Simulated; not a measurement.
W16AlC3H9S32: results and run times by method

The system is a slab of composition W16AlC3H9S32. A run at the HSE06-D3(BJ) level (61 atoms, 1×1×1 k mesh) took 66 s, on 8 threads of an Intel Xeon 6975P-C (Granite Rapids).

Cell: 61 atoms, edges of 12.612, 12.612 and 18.640 Å, angles of 90°, 90° and 120°. Single points, run with an electronic-structure code. Settings: a 1×1×1 k mesh; no spin polarisation.

Method        Basis        Gap (eV)  Largest force (eV/Å)  Wall time  Hardware                                            Notes
PBE           PAW, 420 eV  2.39      0.110                 6.6 s      8 threads, Intel Xeon 6975P-C (Granite Rapids)      also forces
PBEsol        PAW, 420 eV  2.38      0.291                 5.8 s      8 threads, Intel Xeon 6975P-C (Granite Rapids)      also forces
r²SCAN        PAW, 500 eV  2.54      0.263                 28 s       8 threads, Intel Xeon 6975P-C (Granite Rapids)      also forces
HSE06-D3(BJ)  PAW, 420 eV  3.02      –                     66 s       8 threads, Intel Xeon 6975P-C (Granite Rapids)
HSE06-D3(BJ)  PAW, 420 eV  3.02      –                     21 s       1 × NVIDIA H100 + 4 threads, AMD EPYC 7R13 (Zen 3)

No ratio to PBE is drawn for r²SCAN, HSE06-D3(BJ) (CPU) or HSE06-D3(BJ) (GPU), since the runs differ in hardware or settings. From PBE to HSE06-D3(BJ) (CPU) the gap goes from 2.39 to 3.02 eV.

The HSE06-D3(BJ) (CPU) run was launched with:
    dft run input.yaml --threads 8 --pin off --max-ram 15360MiB --backend cpu --events-out ev --progress --plain --runs-dir out

Each time is the wall time of a single run on a shared host, where other jobs can slow it. Other jobs may have used the GPU too. The program was a development build of December 2026, and later builds may differ in speed. Gaps lie between the cell's highest filled and lowest empty level on the k mesh. Results belong to these settings; their convergence is not shown here.
